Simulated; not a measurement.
# CaB63N63 at 3 levels of theory: results, times and hardware

The system is a supercell of composition CaB63N63 with a charge of −1 per cell. A run at the HSE06 level (127 atoms, 1×1×1 shifted k mesh) took 56 s, on one NVIDIA H100 GPU and 4 threads of an AMD EPYC 7R13 (Zen 3), building on an earlier run. Every run below took under a minute.

Cell: 127 atoms, edges of 10.251 Å, angles of 60°, 6.00 Å³ per atom. Single points with forces, computed with an electronic-structure code. Settings: spin-polarised; total moment held. Each one ran with one NVIDIA H100 GPU and 4 threads of an AMD EPYC 7R13 (Zen 3).

| Method | Basis | k mesh | Gap (eV) | Largest force (eV/Å) | Net moment (μB) | Wall time | Notes |
| --- | --- | --- | --- | --- | --- | --- | --- |
| PBE | PAW (an earlier set), 420 eV | 2×2×2 shifted | 0.92 | 0.125 | 1.00 | 27 s | started from an earlier run; also populations, field gradients and analysis of states |
| r²SCAN | PAW (an earlier set), 500 eV | 1×1×1 shifted | 1.54 | 0.169 | 1.00 | 6.8 s |  |
| HSE06 | PAW (an earlier set), 420 eV | 1×1×1 shifted | 2.16 | 0.217 | 1.00 | 56 s | started from an earlier run; also populations, field gradients and analysis of states |

No ratio to PBE is drawn for r²SCAN or HSE06, since the runs differ in settings.

Times are wall-clock times, each measured once on a shared host, where other jobs can slow it. Other jobs may have used the GPU too. The program was a development build of December 2026, and later builds may differ in speed. With spin, its times can include a search for a lower state. Gaps lie between the cell's highest filled and lowest empty level on the k mesh. The 1×1×1 mesh is coarse, and a denser one would cost more. Results belong to these settings; their convergence is not shown here.
